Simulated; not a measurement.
# The cost of calculations on B107BiN108

The system is a supercell of composition B107BiN108 with a charge of +1 per cell. A run at the HSE06 level (216 atoms, 1×1×1 shifted k mesh) needed 2.2 min, on one NVIDIA GB200 GPU and 8 threads of an Arm Neoverse V2.

Cell: 216 atoms, edges of 10.817 Å, angles of 90°, 5.86 Å³ per atom. Single point with forces, populations and analysis of states, run with an electronic-structure code. Settings: plane waves to 420 eV with PAW; a 1×1×1 shifted k mesh; spin-polarised; symmetry off. HSE06 took 2.2 min on one NVIDIA GB200 GPU and 8 threads of an Arm Neoverse V2. Result: gap 1.73 eV, largest force 0.450 eV/Å, net moment 1.00 μB.

Starting cell: 216 atoms, edges of 10.817 Å, angles of 90°, 5.86 Å³ per atom. Its atoms' positions may differ from those above. Relaxation of the atoms, run with an electronic-structure code. Further output: populations. Settings: plane waves to 420 eV with PAW; a 1×1×1 shifted k mesh; spin-polarised; symmetry off. PBEsol took 14 s on one NVIDIA GB200 GPU and 8 threads of an Arm Neoverse V2. Result: gap 0.52 eV, net moment 1.00 μB.

The HSE06 run was launched with `dft run in.yaml --threads 8 --pin off --max-ram 118750MiB --runs-dir r --events-out ev --progress --plain --backend cuda --devices 0, --max-vram 170GiB`.

Times are wall-clock times, each measured once on a shared host, where other jobs can slow it. Other jobs may have used the GPU too. The times of the program are those of a development build of December 2026. With spin, its times can include a search for a lower state. Gaps lie between the cell's highest filled and lowest empty level on the k mesh. The results hold for the settings shown, and need not be converged.
